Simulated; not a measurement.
C2HF2Na at 3 levels of theory: results, times and hardware

C2HF2Na has 6 atoms, and is taken here as neutral and with spin multiplicity 1. A run at the CCSD(T)/def2-TZVP level (162 basis functions) needed 77 s, on 2 threads of an Arm Neoverse V1. Every run below took under five minutes.

Neighbour distances include: Na–F 1.93 Å, Na–C 2.17 Å, C–F 1.37 to 1.47 Å, C–C 1.31 Å. Single points, computed with an electronic-structure code. Hardware for each run: 2 threads of an Arm Neoverse V1.

Method     Basis                    Energy (hartree)  Wall time  Notes
r²SCAN-D4  def2-SVP (76 functions)  −438.28798        1.5 s      no search from other starts
HF         STO-3G (30 functions)    −431.24611        0.10 s

No ratio is drawn from the two times, since the runs differ in settings.

Another geometry was used too. Neighbour distances include: Na–F 2.21 Å, Na–C 2.23 Å, C–F 1.35 to 1.47 Å, C–C 1.34 Å. Single point, computed with an electronic-structure code. Settings: def2-TZVP (162 functions). CCSD(T) (5 frozen orbitals) took 77 s on 2 threads of an Arm Neoverse V1. Result: energy −438.12633 hartree, correlation energy −1.03158 hartree.

The CCSD(T)/def2-TZVP run was launched with:
    dft run input.yaml --threads 2 --pin off --max-ram 4350MiB --events-out events.jsonl --progress --plain --runs-dir runs

Each time is the wall time of a single run on a host shared with other jobs, which makes it rough. The program was a development build of December 2026, and later builds may differ in speed. Unless noted, its times include a search for a lower state from other starts. The results hold for the settings shown, and need not be converged.
